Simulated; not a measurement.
# CH4ClLiSi at 2 levels of theory: results, times and hardware

CH4ClLiSi has 8 atoms, and is taken here as neutral and with spin multiplicity 1. A run at the r²SCAN-D4/def2-SVP level (79 basis functions) needed 1.4 s, on 1 thread of an Intel Xeon 6975P-C (Granite Rapids). Every run below took under ten seconds.

Neighbour distances include: C–Cl 1.74 Å, Si–C 1.77 Å, Li–Cl 2.24 Å, Li–Si 2.54 Å. No bond of normal length joins CH2ClLiSi, H and H, which come within 0.81 Å. Single points, run with an electronic-structure code. Hardware for each run: 1 thread of an Intel Xeon 6975P-C (Granite Rapids).
- r²SCAN-D4 (def2-SVP, 79 functions; no search from other starts): 1.4 s; energy −797.18683 hartree
- HF (STO-3G, 32 functions): 0.14 s; energy −787.05671 hartree

No cost ratio is given, since the runs differ in settings.

The r²SCAN-D4/def2-SVP run was launched with `dft run input.yaml --threads 1 --pin off --max-ram 2610MiB --events-out events.jsonl --progress --plain --runs-dir runs`.

Times are wall-clock times, each measured once on a shared host, where other jobs can slow it. The program was a development build of December 2026, and later builds may differ in speed. Unless noted, its times include a search for a lower state from other starts. The results hold for the settings shown, and need not be converged.
